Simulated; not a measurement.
# What r²SCAN and CCSD(T) cost for C5H7BS

C5H7BS (SMILES Bc1csc(C)c1) has 14 atoms, and is taken here as neutral and with spin multiplicity 1. A run at the CCSD(T)/def2-SVP level (137 basis functions) needed 11 s, on 2 threads of an Intel Xeon 6975P-C (Granite Rapids). Every run below took under a minute.

Neighbour distances include: C–S 1.72 to 1.76 Å, C–C 1.37 to 1.50 Å, B–C 1.53 Å, C–H 1.09 to 1.10 Å. Single points, computed with an electronic-structure code. Hardware for each run: 2 threads of an Intel Xeon 6975P-C (Granite Rapids).
- MP2 (def2-TZVPP, 326 functions; 11 frozen orbitals): 9.3 s; energy −616.77951 hartree, correlation energy −1.08233 hartree
- CCSD(T) (def2-SVP, 137 functions; 11 frozen orbitals): 11 s; energy −616.29627 hartree, correlation energy −0.97688 hartree

No cost ratio is given, since the runs differ in settings.

Another geometry was used too. Neighbour distances include: C–S 1.71 to 1.75 Å, C–C 1.35 to 1.49 Å, B–C 1.53 Å, C–H 1.07 to 1.09 Å. Single point, run with an electronic-structure code. Settings: def2-SVP (137 functions); no search from other starts. r²SCAN-D4 took 1.6 s on 2 threads of an Intel Xeon 6975P-C (Granite Rapids). Result: energy −617.31810 hartree, HOMO–LUMO gap 3.68 eV.

The CCSD(T)/def2-SVP run was launched with `dft run input.yaml --threads 2 --pin off --max-ram 5220MiB --events-out events.jsonl --progress --plain --runs-dir runs`.

Times are wall-clock times, each measured once on a host shared with other jobs, which makes it rough. The times of the program are those of a development build of December 2026. Unless noted, its times include a search for a lower state from other starts. The results hold for the settings shown, and need not be converged.
